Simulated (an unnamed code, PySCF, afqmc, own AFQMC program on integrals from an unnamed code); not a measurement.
Timings for BBr3: PBE, CCSD(T) and more

BBr3 has 4 atoms, and is taken here as neutral and with spin multiplicity 1. A run at the CCSD(T)/def2-QZVPP level (324 basis functions) finished in 5.5 s in the unnamed code, on one NVIDIA H100 GPU and 1 thread of an AMD EPYC 7R13 (Zen 3).

Neighbour distances: B–Br 1.90 Å. Single points, run with the unnamed code. Each one ran with one NVIDIA H100 GPU and 1 thread of an AMD EPYC 7R13 (Zen 3).

Method    Basis                       Energy (hartree)  Correlation energy (hartree)  Wall time  Notes
PBE       def2-TZVP (175 functions)   −7746.23207       –                             2.8 s      unrestricted
r²SCAN    def2-TZVP (175 functions)   −7747.37097       –                             3.8 s      unrestricted
HF        cc-pVDZ (95 functions)      −7741.94919       –                             2.4 s      unrestricted
B3LYP     def2-TZVP (175 functions)   −7747.51109       –                             3.0 s      unrestricted
PBE0      def2-TZVP (175 functions)   −7746.50347       –                             3.2 s      unrestricted
ωB97M-V   def2-TZVP (175 functions)   −7746.99252       –                             5.5 s      unrestricted
B2PLYP    def2-TZVP (175 functions)   −7746.15072       –                             3.8 s      43 frozen orbitals; unrestricted
CCSD(T)   def2-TZVPP (175 functions)  −7742.68952       −0.64610                      2.8 s      43 frozen orbitals
CCSD(T)   def2-QZVPP (324 functions)  −7742.89750       −0.70566                      5.5 s      43 frozen orbitals
CCSDT(Q)  cc-pVDZ (95 functions)      −7742.41959       −0.47040                      5.5 s      43 frozen orbitals

No ratio to PBE/def2-TZVP is drawn for the higher levels, because of different settings or searches for a lower state.

Neighbour distances: B–Br 1.90 Å. Single points, computed with the unnamed code. Each run used 4 threads of an Arm Neoverse V1.

Method     Basis                       Energy (hartree)  Correlation energy (hartree)  HOMO–LUMO gap (eV)  Wall time  Notes
revPBE-D4  def2-TZVPP (175 functions)  −7746.77257       –                             4.13                1.5 s
MP2        def2-QZVPP (324 functions)  −7744.07594       −1.88412                      –                   14 s       28 frozen orbitals
RPA@PBE    def2-TZVPP (175 functions)  −7743.35364       −1.36691                      –                   3.4 s      28 frozen orbitals

At the same numerical settings on the same kind of machine, RPA@PBE/def2-TZVPP took about 2.2 times as long as revPBE-D4/def2-TZVPP. No ratio to revPBE-D4/def2-TZVPP is drawn for MP2/def2-QZVPP, since the runs differ in settings.

Neighbour distances: B–Br 1.90 Å. Single point, computed with afqmc (an in-house AFQMC program). Settings: cc-pVDZ (95 functions); 24 correlated electrons; integrals made beforehand. AFQMC/CISD (phaseless, with the CISD trial state; statistical error 0.26 millihartree) result: energy −7742.41961 hartree.

Neighbour distances: B–Br 1.90 Å. Single points, computed with PySCF 2.14.0. Settings: def2-TZVPP (175 functions); density fitting. Hardware for each run: 2 threads of an Intel Xeon 6975P-C (Granite Rapids).

Method     Energy (hartree)  Correlation energy (hartree)  HOMO–LUMO gap (eV)  Notes
PBE-D4     −7746.23835       –                             4.09
r²SCAN-D4  −7747.37183       –                             4.64
B3LYP-D4   −7747.52160       –                             5.79
B2PLYP     −7746.15063       –                             –                   43 frozen orbitals
MP2        −7742.62299       −0.57976                      –                   43 frozen orbitals
CCSD(T)    −7742.69041       −0.64719                      –                   43 frozen orbitals

MP2 gives 90 % of the correlation energy of CCSD(T).

The CCSD(T)/def2-QZVPP run was launched with:
    dft run in.yaml --threads 1 --pin off --events-out ev --progress --plain --max-ram 15360MiB --backend cuda --devices 0, --max-vram 18GiB

Times are wall-clock times, each measured once on a shared host, where other jobs can slow it. Other jobs may have used the GPU too. The unnamed code was a development build of December 2026, and later builds may differ in speed. Unless noted, its times include a search for a lower state from other starts. Results belong to these settings; their convergence is not shown here.
